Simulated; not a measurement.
# Timings for BSiHF4: LDA, CCSD(T) and more

BSiHF4 (SMILES FB[Si](F)(F)F) has 7 atoms, and is taken here as neutral and with spin multiplicity 1. A run at the CCSD(T)/def2-TZVPP level (211 basis functions) took 86 s, on 4 threads of an Arm Neoverse V2. Every run below took under five minutes.

Neighbour distances: Si–F 1.58 Å, B–Si 2.03 Å, B–F 1.31 Å, B–H 1.20 Å. Single points, computed with an electronic-structure code. Each one ran with 4 threads of an Arm Neoverse V2.

| Method | Basis | Energy (hartree) | Correlation energy (hartree) | HOMO–LUMO gap (eV) | Dipole (D) | Wall time | Notes |
| --- | --- | --- | --- | --- | --- | --- | --- |
| LDA | def2-TZVPP (211 functions) | −710.79035 | – | 4.02 | – | 0.75 s |  |
| revPBE-D4 | def2-TZVPP (211 functions) | −714.55529 | – | 4.27 | – | 1.1 s |  |
| B97M-V | def2-TZVPP (211 functions) | −714.55186 | – | 4.77 | – | 5.5 s |  |
| r²SCAN-D4 | def2-TZVPP (211 functions) | −714.55709 | – | 4.82 | 1.54 | 2.9 s | also forces |
| BHLYP-D4 | def2-TZVPP (211 functions) | −714.62088 | – | 9.20 | – | 1.7 s |  |
| HSE06-D4 | def2-TZVPP (211 functions) | −714.19974 | – | 5.89 | – | 1.8 s |  |
| PBE0-D4 | def2-TZVPP (211 functions) | −714.22396 | – | 6.69 | – | 1.6 s |  |
| PBE-QIDH | def2-TZVPP (211 functions) | −714.09200 | – | – | – | 3.0 s | 10 frozen orbitals |
| MP2 | def2-QZVPP (385 functions) | −713.75328 | −1.30772 | – | – | 9.5 s | 10 frozen orbitals |
| RPA@PBE | def2-TZVPP (211 functions) | −714.15322 | −1.81575 | – | – | 2.8 s | 10 frozen orbitals |
| CCSD(T) | def2-TZVPP (211 functions) | −713.65895 | −1.24327 | – | – | 86 s | 10 frozen orbitals |

With matching settings and hardware, PBE-QIDH/def2-TZVPP took about 2.7 times as long as revPBE-D4/def2-TZVPP, RPA@PBE/def2-TZVPP about 2.5 times and CCSD(T)/def2-TZVPP about 78 times. No ratio to revPBE-D4/def2-TZVPP is drawn for r²SCAN-D4/def2-TZVPP or MP2/def2-QZVPP, since the runs differ in settings.

The CCSD(T)/def2-TZVPP run was launched with `dft run in.yaml --threads 4 --pin off --events-out ev --progress --plain --max-ram 10444MiB`.

Times are wall-clock times, each measured once on a host shared with other jobs, which makes it rough. The program was a development build of December 2026, and later builds may differ in speed. Unless noted, its times include a search for a lower state from other starts. Results belong to these settings; their convergence is not shown here.
